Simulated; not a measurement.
# Ca5Ir2N6 at 2 levels of theory: results, times and hardware

The system is a periodic cell of composition Ca5Ir2N6. A run at the r²SCAN level (26 atoms, 6×6×3 k mesh) finished in 13 min, on 2 threads of an Arm Neoverse V2.

Cell: 26 atoms, space group C2/c, edges of 6.051, 6.051 and 12.461 Å, angles of 101.6°, 101.6° and 67.5°, 15.74 Å³ per atom. Single points with forces, stress, populations and field gradients, run with an electronic-structure code. Settings: a 6×6×3 k mesh; spin-polarised. Hardware for each run: 2 threads of an Arm Neoverse V2.

| Method | Basis | Gap (eV) | Pressure (GPa) | Largest force (eV/Å) | Wall time |
| --- | --- | --- | --- | --- | --- |
| PBE | PAW, 420 eV | none | −1.1 | 0.350 | 5.1 min |
| r²SCAN | PAW, 500 eV | none | −3.4 | 0.754 | 13 min |

No ratio is drawn from the two times, since the runs differ in settings.

The r²SCAN run was launched with `dft run input.yaml --threads 2 --pin off --max-ram 5120MiB --backend cpu --events-out ev --progress --plain --runs-dir out`.

Each time is the wall time of a single run on a host shared with other jobs, which makes it rough. The program was a development build of December 2026, and later builds may differ in speed. With spin, its times can include a search for a lower state. Some runs may not have reached the lowest state. Results belong to these settings; their convergence is not shown here.
